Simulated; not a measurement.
# How long does CCSD(T) take for CH7NO?

CH7NO (SMILES CO.N) has 10 atoms, and is taken here as neutral and with spin multiplicity 1. A run at the CCSD(T)/def2-TZVPPD level (233 basis functions) needed 18 s, on 4 threads of an Intel Xeon 6975P-C (Granite Rapids). Every run below took under a minute.

Neighbour distances: C–O 1.41 Å, O–H 0.96 Å, N–H 1.01 to 1.02 Å, C–H 1.09 to 1.10 Å. No bond of normal length joins NH3 and CH4O, which come within 2.16 Å. Single points, computed with an electronic-structure code. Each run used 4 threads of an Intel Xeon 6975P-C (Granite Rapids).

| Method | Basis | Energy (hartree) | Correlation energy (hartree) | Wall time | Notes |
| --- | --- | --- | --- | --- | --- |
| BLYP-D4 | def2-TZVPPD (233 functions) | −172.31019 | – | 0.75 s |  |
| PBE-D4 | def2-TZVPPD (233 functions) | −172.15432 | – | 0.65 s |  |
| B97M-V | def2-TZVPPD (233 functions) | −172.32580 | – | 2.1 s |  |
| r²SCAN-D4 | def2-TZVPPD (233 functions) | −172.26288 | – | 1.1 s |  |
| HF | STO-3G (22 functions) | −169.00409 | – | 0.05 s |  |
| B3LYP-D4 | def2-TZVPPD (233 functions) | −172.37917 | – | 1.1 s |  |
| HSE06-D4 | def2-TZVPPD (233 functions) | −172.15634 | – | 0.95 s |  |
| ωB97M-V | def2-TZVPPD (233 functions) | −172.27811 | – | 2.3 s |  |
| B2PLYP | def2-TZVPPD (233 functions) | −172.22820 | – | 1.8 s | 3 frozen orbitals |
| MP2 | def2-QZVPPD (423 functions) | −172.04215 | −0.71434 | 7.0 s | 3 frozen orbitals |
| CCSD(T) | def2-TZVPPD (233 functions) | −172.04322 | −0.72310 | 18 s | 3 frozen orbitals |

At the same numerical settings on the same kind of machine, ωB97M-V/def2-TZVPPD took about 1.1 times as long as B97M-V/def2-TZVPPD, B2PLYP/def2-TZVPPD about 0.81 times and CCSD(T)/def2-TZVPPD about 8.4 times. A ratio under one can come from fewer iterations or a quieter host. No ratio to B97M-V/def2-TZVPPD is drawn for HSE06-D4/def2-TZVPPD or MP2/def2-QZVPPD, because of different settings or a very short run.

The CCSD(T)/def2-TZVPPD run was launched with `dft run in.yaml --threads 4 --pin off --events-out ev --progress --plain --max-ram 9574MiB`.

Times are wall-clock times, each measured once on a shared host, where other jobs can slow it. The program was a development build of December 2026, and later builds may differ in speed. Unless noted, its times include a search for a lower state from other starts. Results belong to these settings; their convergence is not shown here.
